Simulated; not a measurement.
# C4H6Br2 at 2 levels of theory: results, times and hardware

C4H6Br2 (SMILES C=CC(C)(Br)Br) has 12 atoms, and is taken here as neutral and with spin multiplicity 1. A run at the r²SCAN-D4/def2-SVP level (150 basis functions) finished in 2.1 s, on 4 threads of an Arm Neoverse V2. Every run below took under ten seconds.

Neighbour distances: C–Br 1.96 to 2.01 Å, C–C 1.32 to 1.51 Å, C–H 1.08 to 1.09 Å. Single points, run with an electronic-structure code. Each one ran with 4 threads of an Arm Neoverse V2.
- r²SCAN-D4 (def2-SVP, 150 functions; no search from other starts): 2.1 s; energy −5303.47501 hartree
- HF (STO-3G, 62 functions): 0.24 s; energy −5242.40663 hartree

No ratio is drawn from the two times, since the runs differ in settings.

The r²SCAN-D4/def2-SVP run was launched with `dft run input.yaml --threads 4 --pin off --max-ram 7830MiB --events-out events.jsonl --progress --plain --runs-dir runs`.

Times are wall-clock times, each measured once on a host shared with other jobs, which makes it rough. The program was a development build of December 2026, and later builds may differ in speed. Unless noted, its times include a search for a lower state from other starts. Results belong to these settings; their convergence is not shown here.
